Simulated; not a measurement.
# C15H14S5 at 3 levels of theory: results, times and hardware

C15H14S5 has 34 atoms, and is taken here with a charge of +1 and with spin multiplicity 2. A run at the PBE0-D4/def2-TZVP level (734 basis functions) took 11 s, on one NVIDIA H100 GPU and 2 threads of an AMD EPYC 7R13 (Zen 3). Every run below took under a minute.

Neighbour distances: C–S 1.74 to 1.76 Å, C–C 1.38 to 1.50 Å, S–H 1.36 Å, C–H 1.09 to 1.10 Å. Single points, computed with an electronic-structure code. Settings: def2-TZVP (734 functions); unrestricted; no search from other starts; density fitting. Each one ran with one NVIDIA H100 GPU and 2 threads of an AMD EPYC 7R13 (Zen 3).
- PBE-D4 (started from an earlier run): 8.0 s; energy −2569.48473 hartree
- B97M-V (started from an earlier run): 8.6 s; energy −2570.55735 hartree
- PBE0-D4: 11 s; energy −2569.67506 hartree

No ratio to PBE-D4 is drawn for B97M-V or PBE0-D4, because of different settings or a start from an earlier run.

The PBE0-D4 run was launched with `dft run in.yaml --threads 2 --pin off --events-out ev --progress --plain --max-ram 32768MiB --backend cuda --devices 0, --max-vram 18GiB`.

Times are wall-clock times, each measured once on a shared host, where other jobs can slow it. Other jobs may have used the GPU too. The program was a development build of December 2026, and later builds may differ in speed. The results hold for the settings shown, and need not be converged.
